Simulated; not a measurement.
# How long does r²SCAN take for SnH2SeF?

SnH2SeF has 5 atoms, and is taken here with a charge of +1 and with spin multiplicity 1. A run at the r²SCAN-D4/def2-SVP level (82 basis functions) finished in 1.2 s, on 2 threads of an Arm Neoverse V2.

Neighbour distances: Sn–Se 2.50 Å, Se–H 1.46 Å, F–H 0.95 Å. No bond of normal length joins HF and SnHSe, which come within 2.69 Å. Single points, computed with an electronic-structure code. Each run used 2 threads of an Arm Neoverse V2.

| Method | Basis | Energy (hartree) | Wall time | Notes |
| --- | --- | --- | --- | --- |
| r²SCAN-D4 | def2-SVP (82 functions) | −2716.32662 | 1.2 s | no search from other starts; core potential |
| HF | STO-3G (52 functions) | −8435.87675 | 0.32 s |  |

No ratio is drawn from the two times, since the runs differ in settings.

The r²SCAN-D4/def2-SVP run was launched with `dft run input.yaml --threads 2 --pin off --max-ram 4350MiB --events-out events.jsonl --progress --plain --runs-dir runs`.

Times are wall-clock times, each measured once on a shared host, where other jobs can slow it. The times of the program are those of a development build of December 2026. Unless noted, its times include a search for a lower state from other starts. The results hold for the settings shown, and need not be converged.
